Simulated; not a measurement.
# What r²SCAN and CCSD(T) cost for C3H8F2OSi2

C3H8F2OSi2 (SMILES C=C[SiH](F)OC[SiH2]F) has 16 atoms, and is taken here as neutral and with spin multiplicity 1. A run at the CCSD(T)/def2-SVP level (160 basis functions) took 64 s, on 4 threads of an Arm Neoverse V1.

Neighbour distances include: Si–F 1.64 Å, Si–O 1.65 Å, Si–C 1.86 to 1.91 Å, C–O 1.43 Å. Single points, computed with an electronic-structure code. Each one ran with 4 threads of an Arm Neoverse V1.
- MP2 (def2-TZVPP, 382 functions; 16 frozen orbitals): 20 s; energy −971.67864 hartree, correlation energy −1.46419 hartree
- CCSD(T) (def2-SVP, 160 functions; 16 frozen orbitals): 64 s; energy −970.75706 hartree, correlation energy −1.24210 hartree

No ratio is drawn from the two times, since the runs differ in settings.

Another geometry was used too. Neighbour distances include: Si–F 1.61 to 1.62 Å, Si–O 1.61 Å, Si–C 1.88 to 1.91 Å, C–O 1.41 Å. Single point, computed with an electronic-structure code. Settings: def2-SVP (160 functions); no search from other starts. r²SCAN-D4 took 2.8 s on 4 threads of an Arm Neoverse V1. Result: energy −972.41384 hartree.

The CCSD(T)/def2-SVP run was launched with `dft run input.yaml --threads 4 --pin off --max-ram 7830MiB --events-out events.jsonl --progress --plain --runs-dir runs`.

Times are wall-clock times, each measured once on a host shared with other jobs, which makes it rough. The times of the program are those of a development build of December 2026. Unless noted, its times include a search for a lower state from other starts. Results belong to these settings; their convergence is not shown here.
